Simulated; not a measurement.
The cost of calculations on Al2BH5

Al2BH5 (SMILES [AlH2][BH][AlH2]) has 8 atoms, and is taken here as neutral and with spin multiplicity 1. A run at the CCSD(T)/def2-TZVPP level (185 basis functions) needed 23 s, on 2 threads of an Arm Neoverse V1. Every run below took under a minute.

Neighbour distances: Al–B 2.10 Å, Al–H 1.59 Å, B–H 1.21 Å. Single points, computed with an electronic-structure code. Settings: def2-TZVPP (185 functions). Each one ran with 2 threads of an Arm Neoverse V1.

Method     Energy (hartree)  Correlation energy (hartree)  HOMO–LUMO gap (eV)  Wall time  Notes
PBE-D4     −512.31235        –                             –                   1.9 s
r²SCAN-D4  −512.56201        –                             –                   3.7 s
B3LYP-D4   −512.70952        –                             –                   2.7 s
PBE0-D4    −512.37064        –                             4.21                2.5 s
ωB97M-V    −512.57468        –                             –                   10 s
CCSD(T)    −511.68939        −0.31742                      –                   23 s       11 frozen orbitals

With matching settings and hardware, r²SCAN-D4 took about 1.9 times as long as PBE-D4, ωB97M-V about 5.3 times and CCSD(T) about 12 times.

The CCSD(T) run was launched with:
    dft run in.yaml --threads 2 --pin off --events-out ev --progress --plain --max-ram 4352MiB

Times are wall-clock times, each measured once on a host shared with other jobs, which makes it rough. The program was a development build of December 2026, and later builds may differ in speed. Unless noted, its times include a search for a lower state from other starts. Results belong to these settings; their convergence is not shown here.
